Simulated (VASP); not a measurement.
Timings for LiPb3: PBEsol, r²SCAN and more

The system is a crystal of composition LiPb3. A run at the r²SCAN level (4 atoms, 10×10×10 k mesh) took 1.8 h in VASP, with 1 MPI rank on an AMD EPYC (Zen 3).

Cell: 4 atoms, space group I4/mmm, edges of 5.945 Å, angles of 132.6°, 132.6° and 69.3°, 27.94 Å³ per atom. Single points with forces and stress, computed with VASP 6.6.1. Settings: no spin polarisation.

Method  Basis                      k mesh    Gap (eV)  Pressure (GPa)  Wall time  Hardware                                 Notes
PBEsol  PAW (Li_sv, Pb_d), 750 eV  6×6×6     none      −1.3            2.9 min    1 MPI rank, Intel Xeon (Emerald Rapids)
revPBE  PAW (Li_sv, Pb_d), 750 eV  10×10×10  none      2.0             9.8 min    1 MPI rank, AMD EPYC (Zen 5)
r²SCAN  PAW (Li_sv, Pb_d), 830 eV  10×10×10  none      0.0             1.8 h      1 MPI rank, AMD EPYC (Zen 3)             also fields on a grid

No ratio to PBEsol is drawn for r²SCAN, since the runs differ in hardware and settings. The time of r²SCAN includes a first step with PBE, which took 16 min.

Each step of the r²SCAN run was launched with:
    mpirun -np 1 vasp_std > vasp.out

Each time is the wall time of a single run on a host shared with other jobs, which makes it rough. Results belong to these settings; their convergence is not shown here.
